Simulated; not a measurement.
What PBE and HSE06 cost for NaHO

The system is a crystal of composition NaHO. A run at the HSE06 level (6 atoms, 4×4×4 k mesh) took 34 s, on one NVIDIA H100 GPU and 2 threads of an AMD EPYC 7R13 (Zen 3). Every run below took under a minute.

Cell: 6 atoms, space group P2_1/m, edges of 3.327, 3.469 and 5.141 Å, angles of 90°, 101.3° and 90°, 9.70 Å³ per atom. Single points with forces, stress and bands on a path, run with an electronic-structure code. Settings: no spin polarisation.

Method  Basis        k mesh  Gap (eV)  Pressure (GPa)  Largest force (eV/Å)  Wall time  Hardware                                            Notes
PBE     PAW, 420 eV  8×8×6   3.61      4.0             0.371                 3.8 s      2 threads, AMD EPYC 7R13 (Zen 3)
r²SCAN  PAW, 500 eV  8×8×6   4.30      0.7             0.056                 8.8 s      2 threads, AMD EPYC 7R13 (Zen 3)                    also fields on a grid
HF      PAW, 420 eV  4×4×4   14.20     0.0             1.601                 30 s       1 × NVIDIA H100 + 2 threads, AMD EPYC 7R13 (Zen 3)
HSE06   PAW, 420 eV  4×4×4   5.37      1.3             0.249                 34 s       1 × NVIDIA H100 + 2 threads, AMD EPYC 7R13 (Zen 3)
PBE0    PAW, 420 eV  4×4×4   6.11      1.3             0.243                 38 s       1 × NVIDIA H100 + 2 threads, AMD EPYC 7R13 (Zen 3)  also fields on a grid

No ratio to PBE is drawn for r²SCAN, HSE06 or PBE0, since the runs differ in hardware or settings. A busy host probably lengthened the runs of HSE06 and PBE0.

Starting cell: 6 atoms, space group P2_1/m, edges of 3.370, 3.438 and 5.329 Å, angles of 90°, 103° and 90°, 10.03 Å³ per atom. Relaxations of cell and atoms, computed with an electronic-structure code. Settings: an 8×6×4 k mesh; no spin polarisation. Each run used 2 threads of an AMD EPYC 7R13 (Zen 3).

Method        Basis        Relaxed volume (Å³/atom)  Gap (eV)  Wall time
PBE-D4        PAW, 420 eV  10.85                     2.98      51 s
r²SCAN+rVV10  PAW, 500 eV  9.70                      4.23      54 s

No cost ratio is given, since the runs differ in settings.

The r²SCAN+rVV10 run was launched with:
    dft run input.yaml --threads 2 --pin off --max-ram 29491MiB --backend cpu --events-out ev --progress --plain --runs-dir out

Each time is the wall time of a single run on a shared host, where other jobs can slow it. Other jobs may have used the GPU too. The program was a development build of December 2026, and later builds may differ in speed. Gaps are read on the k mesh, which can miss the band edges. Results belong to these settings; their convergence is not shown here.
